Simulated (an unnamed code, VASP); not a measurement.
# What r²SCAN cost for AlOBr

The system is a crystal of composition AlOBr. A relaxation of cell and atoms at the r²SCAN+rVV10 level (12 atoms, 4×4×6 k mesh) finished in 2.2 min in the unnamed code, on 4 threads of an Arm Neoverse V1.

Starting cell: 12 atoms, space group Pca2_1, edges of 5.596, 8.876 and 4.974 Å, angles of 90°, 20.59 Å³ per atom. Relaxation of cell and atoms, run with the unnamed code. Settings: plane waves to 500 eV with PAW; a 4×4×6 k mesh; no spin polarisation. r²SCAN+rVV10 took 2.2 min on 4 threads of an Arm Neoverse V1. Result: relaxed volume 19.88 Å³/atom, gap 3.68 eV.

The cell is the same as at the start above. Single point with forces and stress, computed with VASP 6.6.1. Settings: plane waves to 600 eV with PAW (Al, Br, O); a 4×2×4 k mesh; no spin polarisation; PBEsol. Result: gap 2.99 eV, pressure 0.0 GPa, largest force 0.015 eV/Å.

The r²SCAN+rVV10 run was launched with `dft run input.yaml --threads 4 --pin off --max-ram 4608MiB --backend cpu --events-out ev --progress --plain --runs-dir out`.

Times are wall-clock times, each measured once on a host shared with other jobs, which makes it rough. The unnamed code was a development build of December 2026, and later builds may differ in speed. Gaps are read on the k mesh, which can miss the band edges. Results belong to these settings; their convergence is not shown here.
